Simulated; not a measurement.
# Timings for Be2ZnSe3: PBE and r²SCAN

The system is a crystal of composition Be2ZnSe3. A run at the r²SCAN level (12 atoms, 4×4×4 k mesh) took 1.9 min, on 1 thread of an Intel Xeon at 2.5 GHz (Skylake/Cascade Lake). Every run below took under five minutes.

Cell: 12 atoms, space group Cmc2_1, edges of 6.544, 6.544 and 6.210 Å, angles of 90°, 90° and 60°, 19.20 Å³ per atom. Single points, computed with an electronic-structure code. Settings: a 4×4×4 k mesh; no spin polarisation. Each one ran with 1 thread of an Intel Xeon at 2.5 GHz (Skylake/Cascade Lake).
- PBE (plane waves to 420 eV with PAW; started from an earlier run; also analysis of states): 2.0 min; gap 2.91 eV
- r²SCAN (plane waves to 500 eV with PAW; also forces and stress): 1.9 min; gap 3.43 eV, pressure −1.3 GPa, largest force 0.150 eV/Å

No ratio is drawn from the two times, since the runs differ in settings.

The r²SCAN run was launched with `dft run input.yaml --threads 1 --pin off --max-ram 2560MiB --backend cpu --events-out ev --progress --plain --runs-dir out`.

Each time is the wall time of a single run on a host shared with other jobs, which makes it rough. The times of the program are those of a development build of December 2026. Gaps are read on the k mesh, which can miss the band edges. Results belong to these settings; their convergence is not shown here.
